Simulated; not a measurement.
# InSnSiNH4 at 2 levels of theory: results, times and hardware

InSnSiNH4 has 8 atoms, and is taken here as neutral and with spin multiplicity 3, which need not be its ground state. A run at the PBE0/def2-TZVPD level (228 basis functions) needed 38 s, on 2 threads of an Arm Neoverse V1. Every run below took under a minute.

Neighbour distances include: In–Sn 3.36 Å, Sn–N 2.04 Å, In–N 2.23 Å, Si–N 1.74 Å. Single point, computed with an electronic-structure code. Settings: def2-TZVPD (228 functions); unrestricted; core potential. PBE0 took 38 s on 2 threads of an Arm Neoverse V1. Result: energy −750.89750 hartree.

Another geometry was used too. Neighbour distances include: In–Sn 3.41 Å, Sn–N 2.06 Å, In–N 2.16 Å, Si–N 1.74 Å. Single point, computed with an electronic-structure code. Settings: def2-SVP (104 functions); unrestricted; no search from other starts; core potential. r²SCAN-D4 took 6.0 s on 2 threads of an Arm Neoverse V1. Result: energy −750.98983 hartree.

The PBE0/def2-TZVPD run was launched with `dft run input.yaml --threads 2 --pin off --max-ram 4350MiB --events-out events.jsonl --progress --plain --runs-dir runs`.

Each time is the wall time of a single run on a host shared with other jobs, which makes it rough. The times of the program are those of a development build of December 2026. Unless noted, its times include a search for a lower state from other starts. The results hold for the settings shown, and need not be converged.
